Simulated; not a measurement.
# MgAl2S4: results and run times by method

The system is a crystal of composition MgAl2S4. A relaxation of cell and atoms at the r²SCAN+rVV10 level (7 atoms, 4×4×4 k mesh) needed 20 s, on 4 threads of an Arm Neoverse V2. Every run below took under a minute.

Starting cell: 7 atoms, space group P-42m, edges of 5.150, 5.150 and 5.669 Å, angles of 90°, 21.48 Å³ per atom. Relaxation of cell and atoms, computed with an electronic-structure code. Settings: plane waves to 500 eV with PAW; a 4×4×4 k mesh; no spin polarisation. r²SCAN+rVV10 took 20 s on 4 threads of an Arm Neoverse V2. Result: relaxed volume 21.55 Å³/atom, gap 3.38 eV.

Starting cell: 7 atoms, space group P1, edges of 5.172, 5.131 and 5.859 Å, angles of 89.8°, 89.1° and 90.3°, 22.21 Å³ per atom. Relaxation of cell and atoms, run with an electronic-structure code. Further output: fields on a grid. Settings: plane waves to 420 eV with PAW; a 4×4×4 k mesh; no spin polarisation. PBEsol took 18 s on 4 threads of an Arm Neoverse V2. Result: relaxed volume 21.49 Å³/atom, gap 2.83 eV.

The r²SCAN+rVV10 run was launched with `dft run input.yaml --threads 4 --pin off --max-ram 4608MiB --backend cpu --events-out ev --progress --plain --runs-dir out`.

Each time is the wall time of a single run on a host shared with other jobs, which makes it rough. The program was a development build of December 2026, and later builds may differ in speed. Gaps are read on the k mesh, which can miss the band edges. Results belong to these settings; their convergence is not shown here.
